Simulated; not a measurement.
Timings for Si46C48N: PBEsol and HSE06

The system is a supercell of composition Si46C48N with a charge of −1 per cell. A run at the HSE06 level (95 atoms, 1×1×1 shifted k mesh) needed 92 s, on one NVIDIA H100 GPU and 2 threads of an AMD EPYC 7R13 (Zen 3). Every run below took under five minutes.

Cell: 95 atoms, edges of 9.234, 10.663 and 10.076 Å, angles of 90°, 10.44 Å³ per atom. Single point with forces, populations and analysis of states, run with an electronic-structure code. Settings: plane waves to 420 eV with PAW; a 1×1×1 shifted k mesh; no spin polarisation; symmetry off. HSE06 took 92 s on one NVIDIA H100 GPU and 2 threads of an AMD EPYC 7R13 (Zen 3). Result: gap 0.42 eV, largest force 0.339 eV/Å.

At one k point in this cell, the results of HSE06 may be off.

Starting cell: 95 atoms, edges of 9.234, 10.663 and 10.076 Å, angles of 90°, 10.44 Å³ per atom. Its atoms' positions may differ from those above. Relaxation of the atoms, run with an electronic-structure code. Further output: populations. Settings: plane waves to 420 eV with PAW; a 1×1×1 shifted k mesh; no spin polarisation; symmetry off. PBEsol took 62 s on one NVIDIA H100 GPU and 2 threads of an AMD EPYC 7R13 (Zen 3). Result: gap 0.10 eV.

The HSE06 run was launched with:
    dft run in.yaml --threads 2 --pin off --max-ram 30400MiB --runs-dir r --events-out ev --progress --plain --backend cuda --devices 0, --max-vram 18GiB

Times are wall-clock times, each measured once on a shared host, where other jobs can slow it. Other jobs may have used the GPU too. The times of the program are those of a development build of December 2026. Gaps lie between the cell's highest filled and lowest empty level on the k mesh. The results hold for the settings shown, and need not be converged.
